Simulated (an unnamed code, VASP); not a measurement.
# Ga10Si12As10 at 2 levels of theory: results, times and hardware

The system is an interface cell of composition Ga10Si12As10. A run at the HSE06 level (32 atoms, 4×3×1 k mesh) needed 50 s in the unnamed code, on one NVIDIA H100 GPU and 4 threads of an AMD EPYC 7R13 (Zen 3).

Cell: 32 atoms, edges of 3.842, 5.433 and 32.047 Å, angles of 90°. Single point with forces, populations and analysis of states, run with the unnamed code. Settings: plane waves to 420 eV with PAW; a 4×3×1 k mesh; no spin polarisation. HSE06 took 50 s on one NVIDIA H100 GPU and 4 threads of an AMD EPYC 7R13 (Zen 3). Result: gap 1.06 eV, largest force 0.107 eV/Å.

The cell is the same as above. Single point with forces and stress, computed with VASP 6.6.1. Settings: plane waves to 400 eV with PAW (As, Ga_d, Si); a 6×4×1 k mesh; no spin polarisation. PBEsol result: gap 0.36 eV, largest force 0.028 eV/Å.

The HSE06 run was launched with `dft run in.yaml --threads 4 --pin off --max-ram 42750MiB --runs-dir r --events-out ev --progress --plain --backend cuda --devices 0, --max-vram 37GiB`.

Times are wall-clock times, each measured once on a shared host, where other jobs can slow it. Other jobs may have used the GPU too. The times of the unnamed code are those of a development build of December 2026. Gaps lie between the cell's highest filled and lowest empty level on the k mesh. Results belong to these settings; their convergence is not shown here.
